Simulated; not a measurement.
# What LDA and r²SCAN cost for RuN

The system is a crystal of composition RuN. A run at the r²SCAN+U level (4 atoms, 7×7×4 k mesh) needed 80 s, on 2 threads of an Arm Neoverse V1. Every run below took under five minutes.

Cell: 4 atoms, space group P6_3/mmc, edges of 3.344, 3.344 and 4.660 Å, angles of 90°, 90° and 120°, 11.28 Å³ per atom. Single points with forces and stress, computed with an electronic-structure code. Settings: a 7×7×4 k mesh; spin-polarised. Each run used 2 threads of an Arm Neoverse V1.

| Method | Basis | Gap (eV) | Pressure (GPa) | Net moment (μB) | Wall time | Notes |
| --- | --- | --- | --- | --- | --- | --- |
| LDA+U | PAW, 420 eV | none | −29.4 | 0.44 | 4.3 s | U = 3 eV on Ru; also fields on a grid |
| r²SCAN+U | PAW, 500 eV | 1.07 | −7.2 | 0.00 | 80 s | U = 6 eV on Ru |

No cost ratio is given, since the runs differ in settings.

The r²SCAN+U run was launched with `dft run input.yaml --threads 2 --pin off --max-ram 5632MiB --backend cpu --events-out ev --progress --plain --runs-dir out`.

Each time is the wall time of a single run on a shared host, where other jobs can slow it. The program was a development build of December 2026, and later builds may differ in speed. With spin, its times can include a search for a lower state. Gaps are read on the k mesh, which can miss the band edges. Some runs may not have reached the lowest state. Results belong to these settings; their convergence is not shown here.
